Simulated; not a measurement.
# Ti4Ru: results and run times by method

The system is a crystal of composition Ti4Ru. A run at the r²SCAN level (5 atoms, 12×12×12 k mesh) needed 2.1 min, on 1 thread of an Intel Xeon at 2.5 GHz (Skylake/Cascade Lake).

Cell: 5 atoms, space group R-3m, edges of 5.301 Å, angles of 50°, 16.07 Å³ per atom. Single points with forces and stress, computed with an electronic-structure code. Settings: a 12×12×12 k mesh; no spin polarisation. Each one ran with 1 thread of an Intel Xeon at 2.5 GHz (Skylake/Cascade Lake).

| Method | Basis | Gap (eV) | Pressure (GPa) | Largest force (eV/Å) | Wall time | Notes |
| --- | --- | --- | --- | --- | --- | --- |
| PBE | PAW, 420 eV | none | 0.0 | 0.000 | 4.4 min | also bands on a path, DOS, Bader charges, populations and fields on a grid |
| r²SCAN | PAW, 500 eV | none | −1.6 | 0.193 | 2.1 min |  |

No ratio is drawn from the two times, since the runs differ in settings.

The r²SCAN run was launched with `dft run input.yaml --threads 1 --pin off --max-ram 2560MiB --backend cpu --events-out ev --progress --plain --runs-dir out`.

Each time is the wall time of a single run on a host shared with other jobs, which makes it rough. The times of the program are those of a development build of December 2026. Results belong to these settings; their convergence is not shown here.
